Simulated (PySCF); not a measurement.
# The cost of calculations on C5H8O2S

C5H8O2S (SMILES COC1CC(C=O)S1) has 16 atoms, and is taken here as neutral and with spin multiplicity 1. A run at the B3LYP/def2-SVP level (156 basis functions) finished in 11 s in PySCF, on 1 thread of an Arm Neoverse V1.

Neighbour distances: C–S 1.85 to 1.88 Å, C–O 1.20 to 1.41 Å, C–C 1.50 to 1.53 Å, C–H 1.09 to 1.11 Å. NMR calculation, run with PySCF 2.14.0 (with in-house routines). Settings: pcSseg-1 (183 functions); density fitting; continuum solvent, water. B97-2 took 31 s on 1 thread of an Arm Neoverse V1. Result: mean C shielding 101.9 ppm, mean H shielding 27.31 ppm, HOMO–LUMO gap 5.62 eV.

The geometry is the same as above. Single point, run with PySCF 2.14.0 (with in-house routines). Settings: def2-SVP (156 functions); density fitting; continuum solvent, water. B3LYP took 11 s on 1 thread of an Arm Neoverse V1. Result: energy −743.58038 hartree, HOMO–LUMO gap 5.49 eV, dipole 4.59 D.

Each time is the wall time of a single run on a shared host, where other jobs can slow it. The results hold for the settings shown, and need not be converged.
